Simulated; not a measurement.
# CH2BFS at 2 levels of theory: results, times and hardware

CH2BFS has 6 atoms, and is taken here as neutral and with spin multiplicity 1. A run at the r²SCAN-D4/def2-SVP level (70 basis functions) finished in 1.0 s, on 2 threads of an Arm Neoverse V1.

Neighbour distances: B–F 1.31 Å, B–C 1.39 Å, S–H 1.33 to 1.38 Å. No bond of normal length joins CBF and H2S, which come within 1.68 Å. Single points, computed with an electronic-structure code. Each run used 2 threads of an Arm Neoverse V1.
- r²SCAN-D4 (def2-SVP, 70 functions; no search from other starts): 1.0 s; energy −561.59621 hartree
- HF (STO-3G, 26 functions): 0.14 s; energy −553.86854 hartree

No cost ratio is given, since the runs differ in settings.

The r²SCAN-D4/def2-SVP run was launched with `dft run input.yaml --threads 2 --pin off --max-ram 4350MiB --events-out events.jsonl --progress --plain --runs-dir runs`.

Times are wall-clock times, each measured once on a host shared with other jobs, which makes it rough. The times of the program are those of a development build of December 2026. Unless noted, its times include a search for a lower state from other starts. Results belong to these settings; their convergence is not shown here.
